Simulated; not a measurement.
# Timings for CH3NS2: PBE, CCSD(T) and more

CH3NS2 has 7 atoms, and is taken here as neutral and with spin multiplicity 1. A run at the CCSD(T)/def2-TZVPP level (188 basis functions) took 38 s, on 2 threads of an Intel Xeon Platinum 8488C (Sapphire Rapids).

Neighbour distances include: S–S 2.15 Å, N–S 1.53 Å, C–S 1.54 Å, S–H 1.34 Å. Single points, run with an electronic-structure code. Settings: def2-TZVPP (188 functions). Each one ran with 2 threads of an Intel Xeon Platinum 8488C (Sapphire Rapids).

| Method | Energy (hartree) | Correlation energy (hartree) | HOMO–LUMO gap (eV) | Wall time | Notes |
| --- | --- | --- | --- | --- | --- |
| PBE-D4 | −890.50773 | – | – | 1.4 s |  |
| r²SCAN-D4 | −890.84321 | – | – | 2.6 s |  |
| B3LYP-D4 | −890.98352 | – | – | 2.0 s |  |
| PBE0-D4 | −890.55516 | – | 4.94 | 2.2 s |  |
| ωB97M-V | −890.84769 | – | – | 5.5 s |  |
| CCSD(T) | −889.79447 | −0.82306 | – | 38 s | 12 frozen orbitals |

With matching settings and hardware, r²SCAN-D4 took about 1.8 times as long as PBE-D4, ωB97M-V about 3.8 times and CCSD(T) about 26 times.

The CCSD(T) run was launched with `dft run in.yaml --threads 2 --pin off --events-out ev --progress --plain --max-ram 4352MiB`.

Times are wall-clock times, each measured once on a host shared with other jobs, which makes it rough. The program was a development build of December 2026, and later builds may differ in speed. Unless noted, its times include a search for a lower state from other starts. Results belong to these settings; their convergence is not shown here.
